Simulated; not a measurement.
# The cost of calculations on AlBH4Te

AlBH4Te (SMILES [BH2][AlH][TeH]) has 7 atoms, and is taken here as neutral and with spin multiplicity 1. A run at the CCSD(T)/def2-TZVPP level (179 basis functions) needed 64 s, on 2 threads of an Intel Xeon Platinum 8259CL (Cascade Lake). Every run below took under five minutes.

Neighbour distances include: Al–Te 2.54 Å, Al–B 2.11 Å, Te–H 1.66 Å, Al–H 1.59 Å. Single points, run with an electronic-structure code. Settings: def2-TZVPP (179 functions); core potential. Hardware for each run: 2 threads of an Intel Xeon Platinum 8259CL (Cascade Lake).
- PBE-D4: 2.9 s; energy −537.50710 hartree
- r²SCAN-D4: 4.5 s; energy −537.75743 hartree
- B3LYP-D4: 4.6 s; energy −537.83272 hartree
- PBE0-D4: 4.0 s; energy −537.56023 hartree, HOMO–LUMO gap 4.18 eV
- ωB97M-V: 11 s; energy −537.62796 hartree
- CCSD(T) (10 frozen orbitals): 64 s; energy −536.61004 hartree, correlation energy −0.67098 hartree

On like hardware and at like settings, r²SCAN-D4 took about 1.6 times as long as PBE-D4, ωB97M-V about 3.7 times and CCSD(T) about 22 times.

The CCSD(T) run was launched with `dft run in.yaml --threads 2 --pin off --events-out ev --progress --plain --max-ram 4352MiB`.

Each time is the wall time of a single run on a shared host, where other jobs can slow it. The times of the program are those of a development build of December 2026. Unless noted, its times include a search for a lower state from other starts. The results hold for the settings shown, and need not be converged.
